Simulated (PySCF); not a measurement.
# CH9Ge2N at 2 levels of theory: results, times and hardware

CH9Ge2N (SMILES [NH2][GeH2][CH2][GeH3]) has 13 atoms, and is taken here as neutral and with spin multiplicity 1. A TDDFT calculation at the PBE0/def2-SVPD level (188 basis functions) finished in 26 s in PySCF, on 1 thread of an Arm Neoverse V2. Every run below took under a minute.

Neighbour distances include: Ge–N 1.81 Å, Ge–C 1.96 to 1.97 Å, Ge–H 1.49 to 1.53 Å, N–H 1.01 Å. TDDFT calculations with polarisability, run with PySCF 2.14.0 (with in-house routines). Settings: density fitting. Each one ran with 1 thread of an Arm Neoverse V2.

| Method | Basis | Lowest singlet excitation (eV) | HOMO–LUMO gap (eV) | Wall time | Notes |
| --- | --- | --- | --- | --- | --- |
| HCTH407 | aug-cc-pVDZ (199 functions) | 4.99 | 4.95 | 29 s | 3 singlets and 5 triplets |
| PBE0 | def2-SVPD (188 functions) | 6.15 | 7.49 | 26 s | 6 singlets and 2 triplets; also fields on a grid |

No cost ratio is given, since the runs differ in settings.

Each time is the wall time of a single run on a shared host, where other jobs can slow it. The results hold for the settings shown, and need not be converged.
